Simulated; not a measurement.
How long does CCSD(T) take for C5H6BCl?

C5H6BCl (SMILES ClC1=CCC=CB1) has 13 atoms, and is taken here as neutral and with spin multiplicity 1. A run at the CCSD(T)/def2-SVP level (132 basis functions) needed 19 s, on 4 threads of an Arm Neoverse V1.

Neighbour distances include: C–Cl 1.76 Å, C–C 1.36 to 1.49 Å, B–C 1.54 to 1.55 Å, C–H 1.10 to 1.11 Å. Single points, computed with an electronic-structure code. Hardware for each run: 4 threads of an Arm Neoverse V1.

Method   Basis                       Energy (hartree)  Correlation energy (hartree)  Wall time  Notes
MP2      def2-TZVPP (312 functions)  −678.15922        −1.07652                      12 s       11 frozen orbitals
CCSD(T)  def2-SVP (132 functions)    −677.65131        −0.96377                      19 s       11 frozen orbitals

No ratio is drawn from the two times, since the runs differ in settings.

Another geometry was used too. Neighbour distances include: C–Cl 1.75 Å, C–C 1.34 to 1.49 Å, B–C 1.53 to 1.54 Å, C–H 1.08 to 1.10 Å. Single point, computed with an electronic-structure code. Settings: def2-SVP (132 functions); no search from other starts. r²SCAN-D4 took 1.8 s on 4 threads of an Arm Neoverse V1. Result: energy −678.69704 hartree.

The CCSD(T)/def2-SVP run was launched with:
    dft run input.yaml --threads 4 --pin off --max-ram 7830MiB --events-out events.jsonl --progress --plain --runs-dir runs

Times are wall-clock times, each measured once on a host shared with other jobs, which makes it rough. The times of the program are those of a development build of December 2026. Unless noted, its times include a search for a lower state from other starts. Results belong to these settings; their convergence is not shown here.
